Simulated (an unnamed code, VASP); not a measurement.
# What PBE and r²SCAN cost for Hf5N5

The system is a slab of composition Hf5N5. A run at the r²SCAN level (10 atoms, 12×12×1 k mesh) needed 35 min in VASP, with 1 MPI rank on an Intel Xeon.

Cell: 10 atoms, edges of 3.200, 3.200 and 26.757 Å, angles of 90°, 90° and 120°. Single points with forces and stress, run with VASP 6.6.1. Settings: plane waves to 520 eV with PAW (Hf_pv, N); a 12×12×1 k mesh; no spin polarisation.
- PBE (also fields on a grid): 6.9 min with 1 MPI rank on an Intel Xeon 6975P-C (Granite Rapids); no gap, largest force 6.923 eV/Å
- r²SCAN: 35 min with 1 MPI rank on an Intel Xeon; no gap, largest force 6.822 eV/Å

No ratio is drawn from the two times, since the runs differ in hardware and settings. The forces show that the atoms are well away from equilibrium. The time of r²SCAN includes a first step with PBE, which took 13 min.

Another structure of this composition, at the start: 10 atoms, edges of 3.200, 4.526 and 20.400 Å, angles of 90°. Relaxation of the atoms, computed with the unnamed code. Settings: plane waves to 500 eV with PAW (an earlier set); a 12×10×1 k mesh; no spin polarisation; r²SCAN. Result: no gap.

Each step of the r²SCAN (VASP) run was launched with `mpirun -np 1 vasp_std > vasp.out`.

Each time is the wall time of a single run on a host shared with other jobs, which makes it rough. The unnamed code was a development build of December 2026. Results belong to these settings; their convergence is not shown here.
